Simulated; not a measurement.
What PBE and PBE0 cost for VCl4

VCl4 has 5 atoms, and is taken here with a charge of +1 and with spin multiplicity 1. A run at the PBE0-D4/def2-SVP level (103 basis functions) needed 3.1 s, on 4 threads of an Intel Xeon at 2.5 GHz (Skylake/Cascade Lake).

Neighbour distances: V–Cl 2.06 Å. Single points, computed with an electronic-structure code. Hardware for each run: 4 threads of an Intel Xeon at 2.5 GHz (Skylake/Cascade Lake).

Method     Basis                     Energy (hartree)  Wall time  Notes
LDA        def2-TZVPP                −2776.73081       3.2 s
PBE-D4     def2-TZVPP                −2783.82746       9.5 s
r²SCAN-D4  def2-TZVPP                −2784.63064       16 s
B3LYP-D4   def2-TZVPP                −2784.82516       20 s
PBE0-D4    def2-SVP (103 functions)  −2783.14719       3.1 s
ωB97M-V    def2-TZVPP                −2784.55634       25 s
B2PLYP     def2-TZVPP                −2784.09440       16 s       25 frozen orbitals

At the same numerical settings on the same kind of machine, ωB97M-V/def2-TZVPP took about 7.7 times as long as LDA/def2-TZVPP, and B2PLYP/def2-TZVPP about 5.0 times. No ratio to LDA/def2-TZVPP is drawn for r²SCAN-D4/def2-TZVPP, B3LYP-D4/def2-TZVPP or PBE0-D4/def2-SVP, because of different settings or possibly different loads on the hosts.

The PBE0-D4/def2-SVP run was launched with:
    dft run input.yaml --threads 4 --pin off --max-ram 10240MiB --backend cpu --events-out ev --progress --plain --runs-dir out

Times are wall-clock times, each measured once on a host shared with other jobs, which makes it rough. The times of the program are those of a development build of December 2026. Unless noted, its times include a search for a lower state from other starts. Results belong to these settings; their convergence is not shown here.
